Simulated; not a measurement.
Timings for AlSiAsH8: PBE, CCSD(T) and more

AlSiAsH8 has 11 atoms, and is taken here as neutral and with spin multiplicity 1. A run at the CCSD(T)/def2-TZVPP level (244 basis functions) finished in 2.0 min, on 4 threads of an Intel Xeon at 2.5 GHz. Every run below took under five minutes.

Neighbour distances: Al–As 2.44 Å, As–H 1.52 Å, Si–H 1.48 to 1.52 Å, Al–H 1.59 Å. No bond of normal length joins AlAsH4 and SiH4, which come within 1.98 Å. The geometry need not be a minimum. Single points, run with an electronic-structure code. Hardware for each run: 4 threads of an Intel Xeon at 2.5 GHz.

Method     Basis                       Energy (hartree)  Correlation energy (hartree)  HOMO–LUMO gap (eV)  Wall time  Notes
LDA        def2-TZVPP (244 functions)  −2767.00601       –                             –                   2.2 s
PBE-D4     def2-TZVPP (244 functions)  −2771.95899       –                             –                   3.3 s
B97M-V     def2-TZVPP (244 functions)  −2772.05886       –                             –                   9.6 s
r²SCAN-D4  def2-TZVPP (244 functions)  −2772.53125       –                             –                   6.0 s
HF         STO-3G (44 functions)       −2738.52568       –                             –                   0.36 s
B3LYP-D4   def2-TZVPP (244 functions)  −2772.71142       –                             –                   4.1 s
PBE0-D4    def2-TZVPP (244 functions)  −2772.08568       –                             5.88                5.5 s
ωB97M-V    def2-TZVPP (244 functions)  −2772.40154       –                             –                   12 s
B2PLYP     def2-TZVPP (244 functions)  −2771.97396       –                             –                   9.0 s      19 frozen orbitals
MP2        def2-QZVPP (469 functions)  −2770.57933       −0.81326                      –                   38 s       19 frozen orbitals
RPA@PBE    def2-TZVPP (244 functions)  −2770.59795       −0.95319                      –                   7.5 s      19 frozen orbitals
CCSD(T)    def2-TZVPP (244 functions)  −2770.29357       −0.58945                      –                   2.0 min    19 frozen orbitals

With matching settings and hardware, B2PLYP/def2-TZVPP took about 2.8 times as long as PBE-D4/def2-TZVPP, RPA@PBE/def2-TZVPP about 2.3 times and CCSD(T)/def2-TZVPP about 36 times. No ratio to PBE-D4/def2-TZVPP is drawn for MP2/def2-QZVPP, since the runs differ in settings.

The CCSD(T)/def2-TZVPP run was launched with:
    dft run in.yaml --threads 4 --pin off --events-out ev --progress --plain --max-ram 9574MiB

Each time is the wall time of a single run on a shared host, where other jobs can slow it. The program was a development build of December 2026, and later builds may differ in speed. Unless noted, its times include a search for a lower state from other starts. The results hold for the settings shown, and need not be converged.
